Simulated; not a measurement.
# Ru3H3 at 5 levels of theory: results, times and hardware

Ru3H3 has 6 atoms, and is taken here with a charge of +1 and with spin multiplicity 1. A run at the PBE0-D4/def2-TZVP level (138 basis functions) finished in 2.3 s, on 4 threads of an Arm Neoverse V1, building on an earlier run. Every run below took under ten seconds.

Neighbour distances: Ru–Ru 2.14 to 2.74 Å, Ru–H 1.54 to 1.57 Å. Single points, computed with an electronic-structure code. Settings: def2-TZVP (138 functions); no search from other starts; core potential; started from an earlier run. Each run used 4 threads of an Arm Neoverse V1.

| Method | Energy (hartree) | HOMO–LUMO gap (eV) | Wall time | Notes |
| --- | --- | --- | --- | --- |
| BLYP-D4 | −286.13893 | 0.16 | 2.2 s |  |
| PBE-D4 | −286.28100 | 0.11 | 2.4 s | also forces |
| r²SCAN-D4 | −286.28028 | 0.31 | 4.2 s |  |
| PBE0-D4 | −286.06779 | 2.15 | 2.3 s |  |
| r²SCANh-D4 | −286.18248 | 1.10 | 4.8 s |  |

No ratio to PBE-D4 is drawn for r²SCAN-D4, PBE0-D4 or r²SCANh-D4, since the runs differ in settings.

The PBE0-D4 run was launched with `dft run in.yaml --threads 4 --pin off --events-out ev --progress --plain --max-ram 3916MiB`.

Each time is the wall time of a single run on a host shared with other jobs, which makes it rough. The times of the program are those of a development build of December 2026. The results hold for the settings shown, and need not be converged.
